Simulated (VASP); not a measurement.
# The cost of calculations on Be2Zn4O6

The system is an interface cell of composition Be2Zn4O6. A run at the HSE06 level (12 atoms, 4×4×1 k mesh) took 17 min in VASP, with 1 MPI rank on an Intel Xeon Platinum 8488C (Sapphire Rapids).

Cell: 12 atoms, edges of 3.230, 3.230 and 14.377 Å, angles of 90°, 90° and 120°. Single points with forces and stress, computed with VASP 6.6.1. Settings: plane waves to 520 eV with PAW (Be, O, Zn); no spin polarisation.

| Method | k mesh | Gap (eV) | Largest force (eV/Å) | Wall time | Hardware | Notes |
| --- | --- | --- | --- | --- | --- | --- |
| PBEsol | 6×6×1 | 1.28 | 0.054 | 65 s | 1 MPI rank, Intel Xeon Platinum 8481C (Sapphire Rapids) |  |
| HSE06 | 4×4×1 | 3.06 | 0.278 | 17 min | 1 MPI rank, Intel Xeon Platinum 8488C (Sapphire Rapids) | PRECFOCK = Fast |

No cost ratio is given, since the runs differ in hardware and settings. The time of HSE06 includes a first step with PBE, which took 24 s.

Each step of the HSE06 run was launched with `mpirun -np 1 vasp_std > vasp.out`.

Each time is the wall time of a single run on a host shared with other jobs, which makes it rough. Gaps lie between the cell's highest filled and lowest empty level on the k mesh. The results hold for the settings shown, and need not be converged.
